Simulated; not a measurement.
# What PBE and MP2 cost for Ge3F4

Ge3F4 has 7 atoms, and is taken here with a charge of −1 and with spin multiplicity 2. A run at the MP2/def2-SVPD level (206 basis functions) finished in 16 s, on 4 threads of an Arm Neoverse V2, building on an earlier run. Every run below took under a minute.

Neighbour distances: Ge–Ge 2.49 to 2.95 Å, Ge–F 1.82 to 1.85 Å. Single points, run with an electronic-structure code. Settings: unrestricted; no search from other starts; started from an earlier run. Each run used 4 threads of an Arm Neoverse V2.

| Method | Basis | Energy (hartree) | Correlation energy (hartree) | Wall time | Notes |
| --- | --- | --- | --- | --- | --- |
| BLYP-D4 | def2-TZVPD (322 functions) | −6631.00488 | – | 14 s |  |
| PBE-D4 | def2-TZVPD (322 functions) | −6629.52130 | – | 12 s | also forces |
| r²SCAN-D4 | def2-TZVPD (322 functions) | −6630.62183 | – | 25 s |  |
| PBE0-D4 | def2-TZVPD (322 functions) | −6629.64510 | – | 27 s |  |
| MP2 | def2-SVPD (206 functions) | −6624.41068 | −1.46290 | 16 s | 31 frozen orbitals |

No ratio to PBE-D4/def2-TZVPD is drawn for r²SCAN-D4/def2-TZVPD, PBE0-D4/def2-TZVPD or MP2/def2-SVPD, since the runs differ in settings.

The MP2/def2-SVPD run was launched with `dft run in.yaml --threads 4 --pin off --events-out ev --progress --plain --max-ram 4787MiB`.

Times are wall-clock times, each measured once on a host shared with other jobs, which makes it rough. The program was a development build of December 2026, and later builds may differ in speed. The results hold for the settings shown, and need not be converged.
